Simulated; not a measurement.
# What PBEsol and HSE06 cost for Cu2GaAlS4

The system is a periodic cell of composition Cu2GaAlS4. A run at the HSE06 level (64 atoms, 1×1×1 k mesh) finished in 19 s, on one NVIDIA GB200 GPU and 8 threads of an Arm Neoverse V2. Every run below took under a minute.

Cell: 64 atoms, space group P1, edges of 10.535, 10.537 and 10.469 Å, angles of 90°, 18.16 Å³ per atom. Single point with forces, populations and analysis of states, run with an electronic-structure code. Settings: plane waves to 420 eV with PAW; a 1×1×1 k mesh; no spin polarisation. HSE06 took 19 s on one NVIDIA GB200 GPU and 8 threads of an Arm Neoverse V2. Result: gap 2.56 eV, largest force 0.646 eV/Å.

The forces show that the atoms are well away from equilibrium.

Starting cell: 64 atoms, space group P1, edges of 10.535, 10.535 and 10.472 Å, angles of 90°, 18.16 Å³ per atom. Relaxation of the atoms and part of the cell, computed with an electronic-structure code. Further output: populations. Settings: plane waves to 420 eV with PAW; a 1×1×1 shifted k mesh; no spin polarisation; symmetry off. PBEsol took 6.2 s on one NVIDIA GB200 GPU and 8 threads of an Arm Neoverse V2. Result: relaxed volume 18.16 Å³/atom, gap 1.99 eV.

The HSE06 run was launched with `dft run in.yaml --threads 8 --pin off --max-ram 118750MiB --runs-dir r --events-out ev --progress --plain --backend cuda --devices 0, --max-vram 170GiB`.

Times are wall-clock times, each measured once on a shared host, where other jobs can slow it. Other jobs may have used the GPU too. The program was a development build of December 2026, and later builds may differ in speed. Gaps are read on the k mesh, which can miss the band edges. Results belong to these settings; their convergence is not shown here.
